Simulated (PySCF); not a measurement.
# What KT3 and PBE0 cost for C5H8ClFO2

C5H8ClFO2 (SMILES FCC1OCC(Cl)CO1) has 17 atoms, and is taken here as neutral and with spin multiplicity 1. An NMR calculation at the PBE0/pcSseg-1 level (200 basis functions) finished in 29 s in PySCF, on 1 thread of an AMD EPYC 7B13 (Zen 3). Every run below took under a minute.

Neighbour distances include: C–Cl 1.77 Å, C–F 1.37 Å, C–O 1.40 to 1.41 Å, C–C 1.53 Å. NMR calculations, run with PySCF 2.14.0 (with in-house routines). Settings: pcSseg-1 (200 functions); density fitting. Each one ran with 1 thread of an AMD EPYC 7B13 (Zen 3).
- KT3 (continuum solvent, water): 24 s; mean C shielding 104.7 ppm, mean H shielding 27.27 ppm, HOMO–LUMO gap 6.19 eV
- PBE0 (also field gradients): 29 s; mean C shielding 106.1 ppm, mean H shielding 27.44 ppm, HOMO–LUMO gap 8.71 eV

No cost ratio is given, since the runs differ in settings.

Times are wall-clock times, each measured once on a host shared with other jobs, which makes it rough. Results belong to these settings; their convergence is not shown here.
